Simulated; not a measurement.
# C10H15N5: results and run times by method

C10H15N5 has 30 atoms, and is taken here with a charge of −1 and with spin multiplicity 2. A run at the PBE0-D4/def2-SVP level (285 basis functions) needed 34 s, on 4 threads of an AMD EPYC 7R43 (Zen 3).

Neighbour distances: C–N 1.18 to 1.47 Å, C–C 1.37 to 1.53 Å, C–H 1.09 to 1.11 Å. No bond of normal length joins C8H15N2 and C2N3, which come within 2.26 Å. Single points, computed with an electronic-structure code. Settings: def2-SVP (285 functions); unrestricted; no search from other starts. Each one ran with 4 threads of an AMD EPYC 7R43 (Zen 3).
- PBE-D4 (started from an earlier run): 21 s; energy −662.50167 hartree
- PBE0-D4: 34 s; energy −662.54560 hartree

No ratio is drawn from the two times, since the runs differ in settings. The highest filled level lies above zero in at least one run, where the extra charge is then held only by the finite basis.

The starting geometry is the same as above. Geometry optimisation, run with an electronic-structure code. Settings: def2-SVP (285 functions); unrestricted; no search from other starts. r²SCAN-D4 took 6.1 min on 4 threads of an AMD EPYC 7R43 (Zen 3). Result: energy −662.94753 hartree.

The highest filled level lies above zero in at least one run, where the extra charge is then held only by the finite basis.

The PBE0-D4 run was launched with `dft run in.yaml --threads 4 --pin off --events-out ev --progress --plain --max-ram 6963MiB`.

Times are wall-clock times, each measured once on a shared host, where other jobs can slow it. The program was a development build of December 2026, and later builds may differ in speed. The results hold for the settings shown, and need not be converged.
